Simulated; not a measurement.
# PtSe2: results and run times by method

PtSe2 has 3 atoms, and is taken here with a charge of +1 and with spin multiplicity 2. A run at the PBE0-D4/def2-TZVP level (136 basis functions) finished in 4.7 s, on 4 threads of an Arm Neoverse V2, building on an earlier run. Every run below took under ten seconds.

Neighbour distances: Pt–Se 2.19 Å. Single points, run with an electronic-structure code. Settings: def2-TZVP (136 functions); unrestricted; no search from other starts; core potential; started from an earlier run. Each run used 4 threads of an Arm Neoverse V2.
- PBE-D4: 7.0 s; energy −4921.48764 hartree
- r²SCAN-D4: 7.0 s; energy −4922.17462 hartree
- PBE0-D4: 4.7 s; energy −4921.56304 hartree

No ratio to PBE-D4 is drawn for r²SCAN-D4 or PBE0-D4, because of a start from an earlier run. ⟨S²⟩ of the unrestricted determinant reaches 2.02, against 0.75 for a pure spin state.

The PBE0-D4 run was launched with `dft run in.yaml --threads 4 --pin off --events-out ev --progress --plain --max-ram 3916MiB`.

Times are wall-clock times, each measured once on a host shared with other jobs, which makes it rough. The times of the program are those of a development build of December 2026. Results belong to these settings; their convergence is not shown here.
